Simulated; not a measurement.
# Timings for CH3BLi: HF and r²SCAN

CH3BLi has 6 atoms, and is taken here as neutral and with spin multiplicity 2. A run at the r²SCAN-D4/def2-SVP level (52 basis functions) needed 1.2 s, on 1 thread of an Intel Xeon 6975P-C (Granite Rapids).

Neighbour distances include: B–C 1.38 Å, Li–C 2.45 Å, Li–B 2.13 Å, C–H 1.08 Å. Single points, computed with an electronic-structure code. Settings: unrestricted. Each run used 1 thread of an Intel Xeon 6975P-C (Granite Rapids).
- r²SCAN-D4 (def2-SVP, 52 functions; no search from other starts): 1.2 s; energy −71.98701 hartree
- HF (STO-3G, 18 functions): 0.10 s; energy −70.66512 hartree

No ratio is drawn from the two times, since the runs differ in settings. ⟨S²⟩ of the unrestricted determinant reaches 0.94, against 0.75 for a pure spin state.

The r²SCAN-D4/def2-SVP run was launched with `dft run input.yaml --threads 1 --pin off --max-ram 2610MiB --events-out events.jsonl --progress --plain --runs-dir runs`.

Each time is the wall time of a single run on a shared host, where other jobs can slow it. The times of the program are those of a development build of December 2026. Unless noted, its times include a search for a lower state from other starts. Results belong to these settings; their convergence is not shown here.
